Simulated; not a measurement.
# C2H8BrNSi2 at 3 levels of theory: results, times and hardware

C2H8BrNSi2 (SMILES C=C[SiH](Br)N[SiH3]) has 14 atoms, and is taken here as neutral and with spin multiplicity 1. A run at the CCSD(T)/def2-SVP level (150 basis functions) needed 47 s, on 2 threads of an Intel Xeon Platinum 8375C (Ice Lake). Every run below took under a minute.

Neighbour distances include: Si–Br 2.26 Å, Si–N 1.73 to 1.75 Å, Si–C 1.86 Å, C–C 1.34 Å. Single points, run with an electronic-structure code. Each run used 2 threads of an Intel Xeon Platinum 8375C (Ice Lake).

| Method | Basis | Energy (hartree) | Correlation energy (hartree) | Wall time | Notes |
| --- | --- | --- | --- | --- | --- |
| MP2 | def2-TZVPP (337 functions) | −3286.35008 | −1.05357 | 25 s | 22 frozen orbitals |
| CCSD(T) | def2-SVP (150 functions) | −3285.56446 | −0.94824 | 47 s | 22 frozen orbitals |

No ratio is drawn from the two times, since the runs differ in settings.

Another geometry was used too. Neighbour distances include: Si–Br 2.22 Å, Si–N 1.72 to 1.74 Å, Si–C 1.87 Å, C–C 1.32 Å. Single point, run with an electronic-structure code. Settings: def2-SVP (150 functions); no search from other starts. r²SCAN-D4 took 3.6 s on 2 threads of an Intel Xeon Platinum 8375C (Ice Lake). Result: energy −3288.25095 hartree, HOMO–LUMO gap 5.07 eV.

The CCSD(T)/def2-SVP run was launched with `dft run input.yaml --threads 2 --pin off --max-ram 5220MiB --events-out events.jsonl --progress --plain --runs-dir runs`.

Each time is the wall time of a single run on a shared host, where other jobs can slow it. The program was a development build of December 2026, and later builds may differ in speed. Unless noted, its times include a search for a lower state from other starts. Results belong to these settings; their convergence is not shown here.
